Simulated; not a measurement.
# How long does r²SCAN take for CH3ClSiSn?

CH3ClSiSn (SMILES C=[SiH][Sn][Cl]) has 7 atoms, and is taken here as neutral and with spin multiplicity 1. A run at the r²SCAN-D4/def2-SVP level (91 basis functions) needed 3.3 s, on 1 thread of an Arm Neoverse V1. Every run below took under ten seconds.

Neighbour distances include: Sn–Cl 2.39 Å, Sn–Si 2.59 Å, Si–C 1.78 Å, Si–H 1.49 Å. Single points, run with an electronic-structure code. Hardware for each run: 1 thread of an Arm Neoverse V1.
- r²SCAN-D4 (def2-SVP, 91 functions; no search from other starts; core potential): 3.3 s; energy −1003.63724 hartree
- HF (STO-3G, 53 functions): 0.84 s; energy −6742.58930 hartree

No ratio is drawn from the two times, since the runs differ in settings.

The r²SCAN-D4/def2-SVP run was launched with `dft run input.yaml --threads 1 --pin off --max-ram 2610MiB --events-out events.jsonl --progress --plain --runs-dir runs`.

Times are wall-clock times, each measured once on a host shared with other jobs, which makes it rough. The times of the program are those of a development build of December 2026. Unless noted, its times include a search for a lower state from other starts. The results hold for the settings shown, and need not be converged.
